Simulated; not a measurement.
# CH2Mo at 11 levels of theory: results, times and hardware

CH2Mo has 4 atoms, and is taken here as neutral and with spin multiplicity 5, which need not be its ground state. A run at the CCSDT(Q)/def2-SVP level (55 basis functions) finished in 3.3 min, on 1 thread of an Arm Neoverse N1. Every run below took under five minutes.

Neighbour distances: Mo–C 1.87 Å, C–H 1.10 Å. Single points, computed with an electronic-structure code. Settings: def2-SVP (55 functions); core potential. Each one ran with 1 thread of an Arm Neoverse N1.

| Method | Energy (hartree) | Correlation energy (hartree) | Wall time | Notes |
| --- | --- | --- | --- | --- |
| PBE | −107.30919 | – | 7.0 s | unrestricted |
| r²SCAN | −107.35617 | – | 7.5 s | unrestricted |
| HF | −106.46537 | – | 3.6 s | unrestricted |
| B3LYP | −107.35947 | – | 4.8 s | unrestricted |
| PBE0 | −107.27989 | – | 4.7 s | unrestricted |
| ωB97M-V | −107.20754 | – | 26 s | unrestricted |
| B2PLYP | −107.09189 | – | 9.5 s | 5 frozen orbitals; unrestricted |
| RPA@PBE | −106.84886 | −0.43262 | 11 s | 5 frozen orbitals; unrestricted |
| SC-NEVPT2(12,11) | −106.67944 | – | 83 s | frozen core; restricted open-shell |
| CCSD(T) | −106.72230 | −0.25693 | 32 s | 5 frozen orbitals; unrestricted |
| CCSDT(Q) | −106.72591 | −0.26054 | 3.3 min | 5 frozen orbitals; unrestricted |

No ratio to PBE is drawn for the higher levels, because of different settings or searches for a lower state. ⟨S²⟩ of the unrestricted determinant reaches 6.74, against 6.00 for a pure spin state. CCSDT(Q) lies 3.61 millihartree below CCSD(T). The T1 diagnostic reaches 0.074, so coupled cluster is less dependable here than usual.

The CCSDT(Q) run was launched with `dft run in.yaml --threads 1 --pin off --events-out ev --progress --plain --max-ram 2393MiB`.

Each time is the wall time of a single run on a shared host, where other jobs can slow it. The program was a development build of December 2026, and later builds may differ in speed. Unless noted, its times include a search for a lower state from other starts. Results belong to these settings; their convergence is not shown here.
